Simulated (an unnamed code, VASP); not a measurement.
# How long does PBE0 take for MgHf6O16?

The system is a supercell of composition MgHf6O16. A run at the PBE0 level (23 atoms, 1×1×1 k mesh) took 2.1 min in VASP, with 1 MPI rank on an AMD EPYC (Zen 5).

Cell: 23 atoms, edges of 7.191, 7.351 and 7.329 Å, angles of 58.7°, 60.8° and 60.5°, 11.90 Å³ per atom. Single points with forces and stress, run with VASP 6.6.1. Settings: plane waves to 520 eV with PAW (Hf_pv, Mg, O); a 1×1×1 k mesh; no spin polarisation.
- PBE: 75 s with 1 MPI rank on an Intel Xeon Platinum 8259CL (Cascade Lake); pressure 6.5 GPa, largest force 0.234 eV/Å
- PBE0 (PRECFOCK = Fast): 2.1 min with 1 MPI rank on an AMD EPYC (Zen 5); pressure −0.8 GPa, largest force 0.714 eV/Å

No cost ratio is given, since the runs differ in hardware. The time of PBE0 includes a first step with PBE, which took 39 s.

The cell is the same as above. Single point with forces, run with the unnamed code. Settings: plane waves to 420 eV with PAW; a 1×1×1 k mesh; no spin polarisation. PBE0 result: gap 6.18 eV, largest force 0.953 eV/Å.

The forces show that the atoms are well away from equilibrium.

Each step of the PBE0 (VASP) run was launched with `mpirun -np 1 vasp_gam > vasp.out`.

Each time is the wall time of a single run on a host shared with other jobs, which makes it rough. Gaps lie between the cell's highest filled and lowest empty level on the k mesh. The 1×1×1 mesh is coarse, and a denser one would cost more. Results belong to these settings; their convergence is not shown here.
